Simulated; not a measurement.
# The cost of calculations on WO2

WO2 has 3 atoms, and is taken here with a charge of −1 and with spin multiplicity 2. A run at the CCSD(T)/def2-TZVPPD level (139 basis functions) needed 21 s, on 4 threads of an Arm Neoverse V1, building on an earlier run. Every run below took under a minute.

Neighbour distances: W–O 1.73 Å. Single points, run with an electronic-structure code. Settings: unrestricted; core potential; started from an earlier run. Each one ran with 4 threads of an Arm Neoverse V1.

| Method | Basis | Energy (hartree) | Correlation energy (hartree) | Wall time | Notes |
| --- | --- | --- | --- | --- | --- |
| LDA | def2-TZVPD (123 functions) | −216.54247 | – | 1.1 s | no search from other starts |
| BLYP-D4 | def2-TZVPD (123 functions) | −217.69902 | – | 3.4 s | no search from other starts |
| r²SCAN-D4 | def2-TZVPD (123 functions) | −217.66914 | – | 7.5 s | no search from other starts |
| HF | def2-TZVPD (123 functions) | −216.23546 | – | 1.2 s | no search from other starts |
| B3LYP-D4 | def2-TZVPD (123 functions) | −217.72688 | – | 4.1 s | no search from other starts |
| BHLYP-D4 | def2-TZVPD (123 functions) | −217.47224 | – | 4.2 s | no search from other starts |
| PBE0-D4 | def2-TZVPD (123 functions) | −217.52222 | – | 8.5 s |  |
| MP2 | def2-TZVPD (123 functions) | −217.10653 | −0.87107 | 1.1 s | 2 frozen orbitals; no search from other starts |
| RPA@PBE | def2-TZVPD (123 functions) | −217.41594 | −1.25659 | 2.9 s | 2 frozen orbitals; no search from other starts |
| CCSD(T) | def2-TZVPPD (139 functions) | −217.19399 | −0.95085 | 21 s | 2 frozen orbitals; no search from other starts |

No ratio to LDA/def2-TZVPD is drawn for the higher levels, because of different settings or a start from an earlier run. The highest filled level lies above zero in at least one run, where the extra charge is then held only by the finite basis. ⟨S²⟩ of the unrestricted determinant reaches 1.54, against 0.75 for a pure spin state. The T1 diagnostic reaches 0.050, so coupled cluster is less dependable here than usual.

The CCSD(T)/def2-TZVPPD run was launched with `dft run in.yaml --threads 4 --pin off --events-out ev --progress --plain --max-ram 3916MiB`.

Each time is the wall time of a single run on a shared host, where other jobs can slow it. The times of the program are those of a development build of December 2026. Unless noted, its times include a search for a lower state from other starts. Results belong to these settings; their convergence is not shown here.
